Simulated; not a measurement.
# C6H15N: results and run times by method

C6H15N (SMILES CCCNCCC) has 22 atoms, and is taken here as neutral and with spin multiplicity 3, which need not be its ground state. A run at the B3LYP-D4/def2-TZVP level (307 basis functions) finished in 46 s, on 4 threads of an Intel Xeon Platinum 8375C (Ice Lake). Every run below took under a minute.

Neighbour distances: C–N 1.45 Å, C–C 1.52 Å, N–H 1.01 Å, C–H 1.09 to 1.11 Å. Single point with forces, computed with an electronic-structure code. Settings: aug-cc-pVTZ (667 functions); restricted open-shell; no search from other starts. r²SCAN took 7.5 s on one NVIDIA H100 GPU and 2 threads of an AMD EPYC 7R13 (Zen 3). Result: energy −292.14516 hartree, dipole 5.86 D.

Another geometry was used too. Neighbour distances: C–N 1.46 Å, C–C 1.53 Å, N–H 1.02 Å, C–H 1.09 to 1.10 Å. Single point with forces, run with an electronic-structure code. Settings: def2-TZVP (307 functions); unrestricted. B3LYP-D4 took 46 s on 4 threads of an Intel Xeon Platinum 8375C (Ice Lake). Result: energy −292.34817 hartree, dipole 2.97 D.

The B3LYP-D4/def2-TZVP run was launched with `dft run input.yaml --threads 4 --pin off --max-ram 11264MiB --backend cpu --events-out ev --progress --plain --runs-dir out`.

Times are wall-clock times, each measured once on a shared host, where other jobs can slow it. Other jobs may have used the GPU too. The program was a development build of December 2026, and later builds may differ in speed. Unless noted, its times include a search for a lower state from other starts. The results hold for the settings shown, and need not be converged.
